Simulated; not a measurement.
# Timings for Si2N2H7: HF and r²SCAN

Si2N2H7 (SMILES [NH3+][Si]N[SiH3]) has 11 atoms, and is taken here with a charge of +1 and with spin multiplicity 1. A run at the r²SCAN-D4/def2-SVP level (99 basis functions) finished in 1.6 s, on 2 threads of an Intel Xeon Platinum 8259CL (Cascade Lake).

Neighbour distances: Si–N 1.68 to 2.10 Å, Si–H 1.46 Å, N–H 1.01 to 1.02 Å. Single points, computed with an electronic-structure code. Hardware for each run: 2 threads of an Intel Xeon Platinum 8259CL (Cascade Lake).

| Method | Basis | Energy (hartree) | HOMO–LUMO gap (eV) | Wall time | Notes |
| --- | --- | --- | --- | --- | --- |
| r²SCAN-D4 | def2-SVP (99 functions) | −692.10322 | 4.28 | 1.6 s | no search from other starts |
| HF | STO-3G (35 functions) | −682.67912 | – | 0.20 s |  |

No cost ratio is given, since the runs differ in settings.

The r²SCAN-D4/def2-SVP run was launched with `dft run input.yaml --threads 2 --pin off --max-ram 4350MiB --events-out events.jsonl --progress --plain --runs-dir runs`.

Times are wall-clock times, each measured once on a shared host, where other jobs can slow it. The times of the program are those of a development build of December 2026. Unless noted, its times include a search for a lower state from other starts. Results belong to these settings; their convergence is not shown here.
